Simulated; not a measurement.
# GaSiH3BrF at 2 levels of theory: results, times and hardware

GaSiH3BrF (SMILES F[SiH2][GaH][Br]) has 7 atoms, and is taken here as neutral and with spin multiplicity 3, which need not be its ground state. A run at the PBE0/def2-TZVPD level (221 basis functions) finished in 26 s, on 2 threads of an AMD EPYC 7R43 (Zen 3). Every run below took under a minute.

Neighbour distances include: Ga–Br 2.31 Å, Ga–Si 2.40 Å, Si–F 1.63 Å, Ga–H 1.56 Å. Single point, run with an electronic-structure code. Settings: def2-TZVPD (221 functions); unrestricted. PBE0 took 26 s on 2 threads of an AMD EPYC 7R43 (Zen 3). Result: energy −4889.41155 hartree.

Another geometry was used too. Neighbour distances include: Ga–Br 2.31 Å, Ga–Si 2.41 Å, Si–F 1.62 Å, Ga–H 1.62 Å. Single point, run with an electronic-structure code. Settings: def2-SVP (111 functions); unrestricted; no search from other starts. r²SCAN-D4 took 5.4 s on 2 threads of an AMD EPYC 7R43 (Zen 3). Result: energy −4889.30974 hartree.

The PBE0/def2-TZVPD run was launched with `dft run input.yaml --threads 2 --pin off --max-ram 4350MiB --events-out events.jsonl --progress --plain --runs-dir runs`.

Times are wall-clock times, each measured once on a shared host, where other jobs can slow it. The times of the program are those of a development build of December 2026. Unless noted, its times include a search for a lower state from other starts. Results belong to these settings; their convergence is not shown here.
